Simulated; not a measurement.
# What PBE and PBE0 cost for Mo3N3

Mo3N3 has 6 atoms, and is taken here with a charge of −1 and with spin multiplicity 1. A run at the PBE0-D4/def2-TZVPD level (231 basis functions) needed 29 s, on 4 threads of an Arm Neoverse V1. Every run below took under a minute.

Neighbour distances: Mo–Mo 2.68 to 3.03 Å, Mo–N 1.82 to 1.87 Å. Single points, run with an electronic-structure code. Settings: def2-TZVPD (231 functions); no search from other starts; core potential. Hardware for each run: 4 threads of an Arm Neoverse V1.

| Method | Energy (hartree) | HOMO–LUMO gap (eV) | Wall time | Notes |
| --- | --- | --- | --- | --- |
| PBE-D4 | −368.90292 | – | 9.5 s | started from an earlier run |
| r²SCAN-D4 | −368.95995 | 0.12 | 48 s | started from an earlier run |
| PBE0-D4 | −368.68332 | 1.19 | 29 s |  |

No ratio to PBE-D4 is drawn for r²SCAN-D4 or PBE0-D4, because of different settings or a start from an earlier run. The highest filled level lies above zero in at least one run, where the extra charge is then held only by the finite basis.

The PBE0-D4 run was launched with `dft run in.yaml --threads 4 --pin off --events-out ev --progress --plain --max-ram 4787MiB`.

Times are wall-clock times, each measured once on a shared host, where other jobs can slow it. The times of the program are those of a development build of December 2026. The results hold for the settings shown, and need not be converged.
